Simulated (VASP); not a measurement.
# Sb12Br2 at 2 levels of theory: results, times and hardware

The system is a slab of composition Sb12Br2. A run at the r²SCAN level (14 atoms, 4×4×1 k mesh) finished in 41 min in VASP, with 1 MPI rank on an AMD EPYC (Zen 5).

Cell: 14 atoms, edges of 6.320, 6.320 and 26.704 Å, angles of 90°. Single point with forces and stress, run with VASP 6.6.1. Settings: plane waves to 400 eV with PAW (Br, Sb); a 4×4×1 k mesh; no spin polarisation. RPBE took 7.9 min with 1 MPI rank on an AMD EPYC (Zen 5). Result: no gap, largest force 0.062 eV/Å.

Cell: 14 atoms, edges of 6.320, 6.320 and 26.704 Å, angles of 90°. Its atoms' positions may differ from those above. Single point with forces, stress and fields on a grid, computed with VASP 6.6.1. Settings: plane waves to 440 eV with PAW (Br, Sb); a 4×4×1 k mesh; no spin polarisation. r²SCAN took 41 min with 1 MPI rank on an AMD EPYC (Zen 5). Result: no gap, largest force 0.079 eV/Å.

The time of r²SCAN includes a first step with PBE, which took 8.7 min.

Each step of the r²SCAN run was launched with `mpirun -np 1 vasp_std > vasp.out`.

Each time is the wall time of a single run on a host shared with other jobs, which makes it rough. The results hold for the settings shown, and need not be converged.
